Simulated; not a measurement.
# What HF and r²SCAN cost for C5H6Cl2

C5H6Cl2 (SMILES ClCC1=C(Cl)CC1) has 13 atoms, and is taken here as neutral and with spin multiplicity 1. A run at the r²SCAN-D4/def2-SVP level (136 basis functions) finished in 2.3 s, on 4 threads of an Arm Neoverse V1. Every run below took under ten seconds.

Neighbour distances: C–Cl 1.70 to 1.81 Å, C–C 1.34 to 1.55 Å, C–H 1.09 Å. Single points, computed with an electronic-structure code. Each run used 4 threads of an Arm Neoverse V1.
- r²SCAN-D4 (def2-SVP, 136 functions; no search from other starts): 2.3 s; energy −1113.89031 hartree
- HF (STO-3G, 49 functions): 0.20 s; energy −1099.63196 hartree

No ratio is drawn from the two times, since the runs differ in settings.

The r²SCAN-D4/def2-SVP run was launched with `dft run input.yaml --threads 4 --pin off --max-ram 7830MiB --events-out events.jsonl --progress --plain --runs-dir runs`.

Times are wall-clock times, each measured once on a host shared with other jobs, which makes it rough. The program was a development build of December 2026, and later builds may differ in speed. Unless noted, its times include a search for a lower state from other starts. Results belong to these settings; their convergence is not shown here.
